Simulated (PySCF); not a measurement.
# What mPW1PW91 and PBE0 cost for C4H5B2Br

C4H5B2Br (SMILES BrB1C=CBC=C1) has 12 atoms, and is taken here as neutral and with spin multiplicity 1. An NMR calculation at the PBE0/pcSseg-1 level (168 basis functions) needed 35 s in PySCF, on 1 thread of an Arm Neoverse N1. Every run below took under five minutes.

Neighbour distances include: B–Br 1.91 Å, C–C 1.35 Å, B–C 1.56 to 1.57 Å, C–H 1.10 Å. NMR calculations, computed with PySCF 2.14.0 (with in-house routines). Settings: density fitting. Hardware for each run: 1 thread of an Arm Neoverse N1.

| Method | Basis | Mean C shielding (ppm) | Mean H shielding (ppm) | HOMO–LUMO gap (eV) | Wall time | Notes |
| --- | --- | --- | --- | --- | --- | --- |
| PBE0 | pcSseg-1 (168 functions) | 22.3 | 24.04 | 4.24 | 35 s | continuum solvent, dichloromethane |
| mPW1PW91 | pcSseg-2 (349 functions) | 17.7 | 24.09 | 4.28 | 2.2 min |  |

No ratio is drawn from the two times, since the runs differ in settings.

Times are wall-clock times, each measured once on a host shared with other jobs, which makes it rough. The results hold for the settings shown, and need not be converged.
